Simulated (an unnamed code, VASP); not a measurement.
# Zn9S9: results and run times by method

The system is a supercell of composition Zn9S9. A run at the HSE06 level (18 atoms, 6×6×1 k mesh) finished in 84 s in the unnamed code, on 4 threads of an AMD EPYC 9R14 (Zen 4).

Cell: 18 atoms, edges of 3.849, 3.849 and 28.286 Å, angles of 90°, 90° and 120°, 20.16 Å³ per atom. Single points with fields on a grid, run with the unnamed code. Settings: plane waves to 420 eV with PAW (an earlier set); no spin polarisation. Each one ran with 4 threads of an AMD EPYC 9R14 (Zen 4).

| Method | k mesh | Gap (eV) | Wall time | Notes |
| --- | --- | --- | --- | --- |
| PBE-D3(BJ) | 9×9×1 | 2.01 | 9.8 s | also forces |
| HSE06 | 6×6×1 | 3.23 | 84 s |  |

No ratio is drawn from the two times, since the runs differ in settings.

Another structure of this composition: 18 atoms, edges of 3.797, 3.797 and 27.903 Å, angles of 90°, 90° and 120°, 19.36 Å³ per atom. Single point with forces and stress, run with VASP 6.6.1. Settings: plane waves to 440 eV with PAW (S, Zn); a 12×12×2 k mesh; no spin polarisation; r²SCAN+rVV10. Result: gap 2.71 eV, pressure −0.1 GPa.

The HSE06 run was launched with `dft run input.yaml --threads 4 --pin off --max-ram 10240MiB --backend cpu --events-out ev --progress --plain --runs-dir out`.

Times are wall-clock times, each measured once on a host shared with other jobs, which makes it rough. The times of the unnamed code are those of a development build of December 2026. Gaps lie between the cell's highest filled and lowest empty level on the k mesh. Results belong to these settings; their convergence is not shown here.
